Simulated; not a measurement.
# How long does r²SCAN take for K2Ag4Se3?

The system is a crystal of composition K2Ag4Se3. A run at the r²SCAN level (18 atoms, 8×8×3 k mesh) needed 3.8 min, on 4 threads of an Arm Neoverse V1.

Cell: 18 atoms, space group C2/m, edges of 9.159, 9.159 and 11.856 Å, angles of 107.8°, 107.8° and 28.1°, 24.69 Å³ per atom. Single points with forces, stress, populations and field gradients, computed with an electronic-structure code. Settings: an 8×8×3 k mesh; no spin polarisation. Each run used 4 threads of an Arm Neoverse V1.

| Method | Basis | Gap (eV) | Pressure (GPa) | Largest force (eV/Å) | Wall time | Notes |
| --- | --- | --- | --- | --- | --- | --- |
| PBE | PAW, 420 eV | none | 1.5 | 0.015 | 1.8 min |  |
| r²SCAN | PAW, 500 eV | 0.28 | 0.3 | 0.099 | 3.8 min | also fields on a grid |

No ratio is drawn from the two times, since the runs differ in settings.

Starting cell: 18 atoms, space group C2/m, edges of 9.159, 9.159 and 11.856 Å, angles of 107.8°, 107.8° and 28.1°, 24.69 Å³ per atom. Relaxation of cell and atoms, computed with an electronic-structure code. Settings: plane waves to 500 eV with PAW (an earlier set); a 4×4×2 k mesh; no spin polarisation. r²SCAN took 5.3 min on 6 threads of an AMD EPYC 7R43 (Zen 3). Result: relaxed volume 25.08 Å³/atom, gap 0.24 eV.

The r²SCAN (single point) run was launched with `dft run input.yaml --threads 4 --pin off --max-ram 8192MiB --backend cpu --events-out ev --progress --plain --runs-dir out`.

Times are wall-clock times, each measured once on a host shared with other jobs, which makes it rough. The program was a development build of December 2026, and later builds may differ in speed. Gaps are read on the k mesh, which can miss the band edges. Results belong to these settings; their convergence is not shown here.
